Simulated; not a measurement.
# Timings for CH3GeSi: HF and r²SCAN

CH3GeSi (SMILES [CH3][Ge]#[Si+]) has 6 atoms, and is taken here with a charge of +1 and with spin multiplicity 1. A run at the r²SCAN-D4/def2-SVP level (79 basis functions) needed 1.4 s, on 2 threads of an Arm Neoverse V2.

Neighbour distances: Ge–Si 2.64 Å, Ge–C 2.02 Å, C–H 1.09 Å. Single points, run with an electronic-structure code. Each run used 2 threads of an Arm Neoverse V2.

| Method | Basis | Energy (hartree) | Wall time | Notes |
| --- | --- | --- | --- | --- |
| r²SCAN-D4 | def2-SVP (79 functions) | −2405.56109 | 1.4 s | no search from other starts |
| HF | STO-3G (35 functions) | −2376.22662 | 0.14 s |  |

No cost ratio is given, since the runs differ in settings.

The r²SCAN-D4/def2-SVP run was launched with `dft run input.yaml --threads 2 --pin off --max-ram 4350MiB --events-out events.jsonl --progress --plain --runs-dir runs`.

Each time is the wall time of a single run on a shared host, where other jobs can slow it. The program was a development build of December 2026, and later builds may differ in speed. Unless noted, its times include a search for a lower state from other starts. The results hold for the settings shown, and need not be converged.
